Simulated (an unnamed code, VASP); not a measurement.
# Timings for Ti7Si: r²SCAN

The system is a crystal of composition Ti7Si. A relaxation of cell and atoms at the r²SCAN level (8 atoms, 8×8×8 k mesh) needed 2.9 min in the unnamed code, on 1 thread of an AMD EPYC 7R43 (Zen 3).

Starting cell: 8 atoms, space group Fm-3m, edges of 5.760 Å, angles of 60°, 16.89 Å³ per atom. Relaxation of cell and atoms, computed with the unnamed code. Settings: plane waves to 500 eV with PAW; an 8×8×8 k mesh; no spin polarisation. r²SCAN took 2.9 min on 1 thread of an AMD EPYC 7R43 (Zen 3). Result: relaxed volume 16.36 Å³/atom, no gap.

Starting cell: 8 atoms, space group Fm-3m, edges of 5.773 Å, angles of 60°, 17.01 Å³ per atom. Relaxation of cell and atoms, run with VASP 6.6.1. Settings: plane waves to 600 eV with PAW (Si, Ti_sv); an 8×8×8 k mesh; no spin polarisation; PBE. Result: relaxed volume 16.43 Å³/atom, no gap.

The r²SCAN run was launched with `dft run input.yaml --threads 1 --pin off --max-ram 2560MiB --backend cpu --events-out ev --progress --plain --runs-dir out`.

Each time is the wall time of a single run on a shared host, where other jobs can slow it. The unnamed code was a development build of December 2026, and later builds may differ in speed. The results hold for the settings shown, and need not be converged.
